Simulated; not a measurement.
# C3H9NOSi2 at 3 levels of theory: results, times and hardware

C3H9NOSi2 (SMILES C#C[SiH2]N[SiH2]OC) has 16 atoms, and is taken here as neutral and with spin multiplicity 1. A run at the CCSD(T)/def2-SVP level (151 basis functions) needed 2.5 min, on 2 threads of an AMD EPYC (Zen 3). Every run below took under five minutes.

Neighbour distances include: Si–O 1.66 Å, Si–N 1.74 Å, Si–C 1.84 Å, C–O 1.40 Å. Single points, run with an electronic-structure code. Each run used 2 threads of an AMD EPYC (Zen 3).

| Method | Basis | Energy (hartree) | Correlation energy (hartree) | Wall time | Notes |
| --- | --- | --- | --- | --- | --- |
| MP2 | def2-TZVPP (365 functions) | −827.35666 | −1.16306 | 1.8 min | 15 frozen orbitals |
| CCSD(T) | def2-SVP (151 functions) | −826.72049 | −1.03449 | 2.5 min | 15 frozen orbitals |

No cost ratio is given, since the runs differ in settings.

Another geometry was used too. Neighbour distances include: Si–O 1.62 Å, Si–N 1.73 Å, Si–C 1.86 Å, C–O 1.39 Å. Single point, run with an electronic-structure code. Settings: def2-SVP (151 functions); no search from other starts. r²SCAN-D4 took 9.7 s on 2 threads of an AMD EPYC (Zen 3). Result: energy −828.13562 hartree, HOMO–LUMO gap 5.71 eV.

The CCSD(T)/def2-SVP run was launched with `dft run input.yaml --threads 2 --pin off --max-ram 5220MiB --events-out events.jsonl --progress --plain --runs-dir runs`.

Each time is the wall time of a single run on a host shared with other jobs, which makes it rough. The program was a development build of December 2026, and later builds may differ in speed. Unless noted, its times include a search for a lower state from other starts. The results hold for the settings shown, and need not be converged.
